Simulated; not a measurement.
# CH3F2NSe at 11 levels of theory: results, times and hardware

CH3F2NSe (SMILES NC(F)(F)[SeH]) has 8 atoms, and is taken here as neutral and with spin multiplicity 1. A run at the CCSD(T)/def2-TZVPP level (214 basis functions) needed 2.4 min, on 4 threads of an Arm Neoverse V1.

Neighbour distances include: C–Se 1.97 Å, C–F 1.35 to 1.37 Å, C–N 1.40 Å, Se–H 1.47 Å. Single points, computed with an electronic-structure code. Hardware for each run: 4 threads of an Arm Neoverse V1.

| Method | Basis | Energy (hartree) | Correlation energy (hartree) | HOMO–LUMO gap (eV) | Dipole (D) | Wall time | Notes |
| --- | --- | --- | --- | --- | --- | --- | --- |
| LDA | def2-TZVPP (214 functions) | −2690.55361 | – | 4.68 | – | 1.1 s |  |
| BLYP-D4 | def2-TZVPP (214 functions) | −2696.03359 | – | 4.64 | – | 1.8 s |  |
| B97M-V | def2-TZVPP (214 functions) | −2695.51235 | – | 5.36 | – | 6.5 s |  |
| r²SCAN-D4 | def2-TZVPP (214 functions) | −2695.89141 | – | 5.23 | 1.73 | 4.0 s | also forces |
| HSE06-D4 | def2-TZVPP (214 functions) | −2695.44720 | – | 6.10 | – | 2.8 s |  |
| PBE0-D4 | def2-TZVPP (214 functions) | −2695.45716 | – | 6.89 | – | 2.5 s |  |
| r²SCANh-D4 | def2-TZVPP (214 functions) | −2695.87133 | – | 6.02 | – | 4.5 s |  |
| PBE-QIDH | def2-TZVPP (214 functions) | −2695.09651 | – | – | – | 4.7 s | 13 frozen orbitals |
| MP2 | def2-QZVPP (407 functions) | −2694.49308 | −1.52568 | – | – | 17 s | 13 frozen orbitals |
| RPA@PBE | def2-TZVPP (214 functions) | −2694.58028 | −1.74237 | – | – | 4.0 s | 13 frozen orbitals |
| CCSD(T) | def2-TZVPP (214 functions) | −2694.11209 | −1.20488 | – | – | 2.4 min | 13 frozen orbitals |

On like hardware and at like settings, PBE-QIDH/def2-TZVPP took about 4.3 times as long as LDA/def2-TZVPP, RPA@PBE/def2-TZVPP about 3.6 times and CCSD(T)/def2-TZVPP about 130 times. No ratio to LDA/def2-TZVPP is drawn for r²SCAN-D4/def2-TZVPP or MP2/def2-QZVPP, since the runs differ in settings.

The CCSD(T)/def2-TZVPP run was launched with `dft run in.yaml --threads 4 --pin off --events-out ev --progress --plain --max-ram 10444MiB`.

Each time is the wall time of a single run on a shared host, where other jobs can slow it. The program was a development build of December 2026, and later builds may differ in speed. Unless noted, its times include a search for a lower state from other starts. The results hold for the settings shown, and need not be converged.
